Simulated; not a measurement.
# How long does r²SCAN take for CH5O2Y?

CH5O2Y has 9 atoms, and is taken here as neutral and with spin multiplicity 1. A run at the r²SCAN-D4/def2-SVP level (98 basis functions) took 1.9 s, on 2 threads of an Arm Neoverse V1. Every run below took under ten seconds.

Neighbour distances include: Y–O 1.89 to 1.92 Å, Y–C 3.04 Å, C–O 1.39 Å, Y–H 1.70 to 2.64 Å. Single points, computed with an electronic-structure code. Each one ran with 2 threads of an Arm Neoverse V1.

| Method | Basis | Energy (hartree) | HOMO–LUMO gap (eV) | Wall time | Notes |
| --- | --- | --- | --- | --- | --- |
| r²SCAN-D4 | def2-SVP (98 functions) | −229.68372 | 3.47 | 1.9 s | no search from other starts; core potential |
| HF | STO-3G (47 functions) | −3485.52207 | – | 0.34 s |  |

No ratio is drawn from the two times, since the runs differ in settings.

The r²SCAN-D4/def2-SVP run was launched with `dft run input.yaml --threads 2 --pin off --max-ram 5220MiB --events-out events.jsonl --progress --plain --runs-dir runs`.

Times are wall-clock times, each measured once on a host shared with other jobs, which makes it rough. The times of the program are those of a development build of December 2026. Unless noted, its times include a search for a lower state from other starts. The results hold for the settings shown, and need not be converged.
